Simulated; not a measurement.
# How long does r²SCAN take for C5H6BrCl?

C5H6BrCl (SMILES CC1C(=CCl)C1Br) has 13 atoms, and is taken here as neutral and with spin multiplicity 1. A run at the r²SCAN-D4/def2-SVP level (150 basis functions) took 1.4 s, on 4 threads of an Intel Xeon 6975P-C (Granite Rapids). Every run below took under ten seconds.

Neighbour distances: C–Br 1.94 Å, C–Cl 1.73 Å, C–C 1.31 to 1.51 Å, C–H 1.08 to 1.09 Å. Single points, run with an electronic-structure code. Hardware for each run: 4 threads of an Intel Xeon 6975P-C (Granite Rapids).

| Method | Basis | Energy (hartree) | Wall time | Notes |
| --- | --- | --- | --- | --- |
| r²SCAN-D4 | def2-SVP (150 functions) | −3227.68259 | 1.4 s | no search from other starts |
| HF | STO-3G (58 functions) | −3189.68689 | 0.20 s |  |

No cost ratio is given, since the runs differ in settings.

The r²SCAN-D4/def2-SVP run was launched with `dft run input.yaml --threads 4 --pin off --max-ram 7830MiB --events-out events.jsonl --progress --plain --runs-dir runs`.

Each time is the wall time of a single run on a shared host, where other jobs can slow it. The times of the program are those of a development build of December 2026. Unless noted, its times include a search for a lower state from other starts. Results belong to these settings; their convergence is not shown here.
